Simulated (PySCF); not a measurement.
# C3H6S: results and run times by method

C3H6S (SMILES [CH2][S+]=CC) has 10 atoms, and is taken here with a charge of +1 and with spin multiplicity 2. A run at the HSE06/def2-TZVP level (166 basis functions) needed 18 s in PySCF, on 1 thread of an Arm Neoverse V1.

Neighbour distances: C–S 1.67 Å, C–C 1.46 Å, C–H 1.09 to 1.11 Å. Single points, run with PySCF 2.14.0 (with in-house routines). Settings: def2-TZVP (166 functions); unrestricted; density fitting. Each one ran with 1 thread of an Arm Neoverse V1.

| Method | Energy (hartree) | Wall time |
| --- | --- | --- |
| HSE06 | −515.57418 | 18 s |
| ωB97X-D3(BJ) | −515.90336 | 12 s |

Each time is the wall time of a single run on a shared host, where other jobs can slow it. The results hold for the settings shown, and need not be converged.
